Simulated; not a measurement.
# How long does PBE0 take for C2H9BS?

C2H9BS has 13 atoms, and is taken here with a charge of +1 and with spin multiplicity 2. A run at the PBE0/def2-TZVPD level (238 basis functions) finished in 27 s, on 2 threads of an Arm Neoverse V2. Every run below took under a minute.

Neighbour distances include: B–S 2.08 Å, B–C 1.60 Å, S–H 1.34 to 1.35 Å, C–H 1.09 to 1.10 Å. Single points, run with an electronic-structure code. Each run used 4 threads of an Arm Neoverse V2.

| Method | Basis | Energy (hartree) | Correlation energy (hartree) | Wall time | Notes |
| --- | --- | --- | --- | --- | --- |
| BLYP-D4 | 6-31G* (78 functions) | −504.21454 | – | 8.0 s | restricted open-shell |
| RPA@HF | STO-3G (33 functions) | −497.53444 | −0.24853 | 0.50 s | 8 frozen orbitals; unrestricted |

No cost ratio is given, since the runs differ in settings.

Another geometry was used too. Neighbour distances include: B–S 2.12 Å, B–C 1.60 Å, S–H 1.35 Å, C–H 1.10 Å. Single point, computed with an electronic-structure code. Settings: def2-TZVPD (238 functions); unrestricted. PBE0 took 27 s on 2 threads of an Arm Neoverse V2. Result: energy −504.06828 hartree.

The PBE0/def2-TZVPD run was launched with `dft run input.yaml --threads 2 --pin off --max-ram 4350MiB --events-out events.jsonl --progress --plain --runs-dir runs`.

Each time is the wall time of a single run on a host shared with other jobs, which makes it rough. The times of the program are those of a development build of December 2026. Unless noted, its times include a search for a lower state from other starts. Results belong to these settings; their convergence is not shown here.
